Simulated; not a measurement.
# What PBE and CCSD(T) cost for C2H9AlS

C2H9AlS has 13 atoms, and is taken here with a charge of +1 and with spin multiplicity 2. A run at the CCSD(T)/def2-TZVP level (190 basis functions) needed 10 min, on 4 threads of an Arm Neoverse V1, building on an earlier run.

Neighbour distances: Al–S 2.47 Å, C–S 1.81 Å, Al–H 1.60 to 1.61 Å, C–H 1.10 Å. Single points, computed with an electronic-structure code. Settings: def2-TZVP (190 functions); unrestricted; no search from other starts; started from an earlier run. Each one ran with 4 threads of an Arm Neoverse V1.
- PBE-D4: 3.7 s; energy −721.52002 hartree
- r²SCAN-D4: 8.5 s; energy −721.83414 hartree
- PBE0-D4: 6.0 s; energy −721.58112 hartree
- CCSD(T) (12 frozen orbitals): 10 min; energy −720.80347 hartree, correlation energy −0.68422 hartree

No ratio to PBE-D4 is drawn for r²SCAN-D4, PBE0-D4 or CCSD(T), because of different settings or a start from an earlier run.

The CCSD(T) run was launched with `dft run in.yaml --threads 4 --pin off --events-out ev --progress --plain --max-ram 3916MiB`.

Each time is the wall time of a single run on a shared host, where other jobs can slow it. The program was a development build of December 2026, and later builds may differ in speed. Results belong to these settings; their convergence is not shown here.
